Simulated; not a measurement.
# How long does r²SCAN take for ZnSi2H4?

ZnSi2H4 (SMILES [SiH][SiH2][ZnH]) has 7 atoms, and is taken here as neutral and with spin multiplicity 3, which need not be its ground state. A run at the r²SCAN-D4/def2-SVP level (87 basis functions) finished in 2.2 s, on 1 thread of an AMD EPYC 9R45 (Zen 5).

Neighbour distances: Zn–Si 2.38 Å, Si–Si 2.27 Å, Zn–H 1.59 Å, Si–H 1.48 to 1.49 Å. Single points, computed with an electronic-structure code. Settings: unrestricted. Each one ran with 1 thread of an AMD EPYC 9R45 (Zen 5).

| Method | Basis | Energy (hartree) | Wall time | Notes |
| --- | --- | --- | --- | --- |
| r²SCAN-D4 | def2-SVP (87 functions) | −2360.17392 | 2.2 s | no search from other starts |
| HF | STO-3G (40 functions) | −2330.88854 | 7.8 s |  |

No cost ratio is given, since the runs differ in settings. ⟨S²⟩ of the unrestricted determinant reaches 4.07, against 2.00 for a pure spin state.

The r²SCAN-D4/def2-SVP run was launched with `dft run input.yaml --threads 1 --pin off --max-ram 2610MiB --events-out events.jsonl --progress --plain --runs-dir runs`.

Times are wall-clock times, each measured once on a host shared with other jobs, which makes it rough. The times of the program are those of a development build of December 2026. Unless noted, its times include a search for a lower state from other starts. Results belong to these settings; their convergence is not shown here.
